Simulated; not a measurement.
# How long does r²SCAN take for InGeSiH2?

InGeSiH2 (SMILES [SiH2]=[Ge][In]) has 5 atoms, and is taken here as neutral and with spin multiplicity 2. A run at the r²SCAN-D4/def2-SVP level (86 basis functions) finished in 8.7 s, on 1 thread of an Arm Neoverse V1.

Neighbour distances: In–Ge 2.78 Å, Ge–Si 2.24 Å, Si–H 1.48 to 1.51 Å. Single points, computed with an electronic-structure code. Settings: unrestricted. Each run used 1 thread of an Arm Neoverse V1.

| Method | Basis | Energy (hartree) | Wall time | Notes |
| --- | --- | --- | --- | --- |
| r²SCAN-D4 | def2-SVP (86 functions) | −2557.49224 | 8.7 s | no search from other starts; core potential |
| HF | STO-3G (56 functions) | −8021.27270 | 14 s |  |

No ratio is drawn from the two times, since the runs differ in settings. ⟨S²⟩ of the unrestricted determinant reaches 1.45, against 0.75 for a pure spin state.

The r²SCAN-D4/def2-SVP run was launched with `dft run input.yaml --threads 1 --pin off --max-ram 2610MiB --events-out events.jsonl --progress --plain --runs-dir runs`.

Each time is the wall time of a single run on a host shared with other jobs, which makes it rough. The program was a development build of December 2026, and later builds may differ in speed. Unless noted, its times include a search for a lower state from other starts. The results hold for the settings shown, and need not be converged.
